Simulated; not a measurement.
# Al2Se3: results and run times by method

The system is a crystal of composition Al2Se3. A run at the HSE06 level (10 atoms, 4×4×2 k mesh) needed 89 s, on one NVIDIA H100 GPU and 2 threads of an AMD EPYC 7R13 (Zen 3). Every run below took under five minutes.

Cell: 10 atoms, space group Cc, edges of 6.813, 6.813 and 7.391 Å, angles of 116.6°, 116.6° and 59.7°, 25.36 Å³ per atom. Single points with forces, stress and bands on a path, computed with an electronic-structure code. Settings: no spin polarisation.

| Method | Basis | k mesh | Gap (eV) | Pressure (GPa) | Largest force (eV/Å) | Wall time | Hardware | Notes |
| --- | --- | --- | --- | --- | --- | --- | --- | --- |
| PBE | PAW, 420 eV | 4×4×4 | 1.96 | 1.7 | 0.254 | 40 s | 2 threads, AMD EPYC 7R13 (Zen 3) | also fields on a grid |
| r²SCAN | PAW, 500 eV | 4×4×4 | 2.54 | 0.0 | 0.006 | 32 s | 2 threads, AMD EPYC 7R13 (Zen 3) |  |
| HSE06 | PAW, 420 eV | 4×4×2 | 2.92 | 0.0 | 0.021 | 89 s | 1 × NVIDIA H100 + 2 threads, AMD EPYC 7R13 (Zen 3) |  |
| PBE0 | PAW, 420 eV | 4×4×2 | 3.60 | 0.0 | 0.021 | 1.9 min | 1 × NVIDIA H100 + 2 threads, AMD EPYC 7R13 (Zen 3) |  |

No ratio to PBE is drawn for r²SCAN, HSE06 or PBE0, since the runs differ in hardware or settings.

Starting cell: 10 atoms, space group Cc, edges of 6.888, 6.888 and 7.431 Å, angles of 116.6°, 116.6° and 59.6°, 26.05 Å³ per atom. Relaxations of cell and atoms, computed with an electronic-structure code. Settings: a 4×4×4 k mesh; no spin polarisation. Each run used 2 threads of an AMD EPYC 7R13 (Zen 3).

| Method | Basis | Relaxed volume (Å³/atom) | Gap (eV) | Wall time | Notes |
| --- | --- | --- | --- | --- | --- |
| LDA | PAW, 420 eV | 23.69 | 1.86 | 73 s |  |
| r²SCAN | PAW, 500 eV | 25.36 | 2.54 | 2.0 min | also fields on a grid |

No ratio is drawn from the two times, since the runs differ in settings.

The r²SCAN (relaxation) run was launched with `dft run input.yaml --threads 2 --pin off --max-ram 29491MiB --backend cpu --events-out ev --progress --plain --runs-dir out`.

Each time is the wall time of a single run on a shared host, where other jobs can slow it. Other jobs may have used the GPU too. The program was a development build of December 2026, and later builds may differ in speed. Gaps are read on the k mesh, which can miss the band edges. Results belong to these settings; their convergence is not shown here.
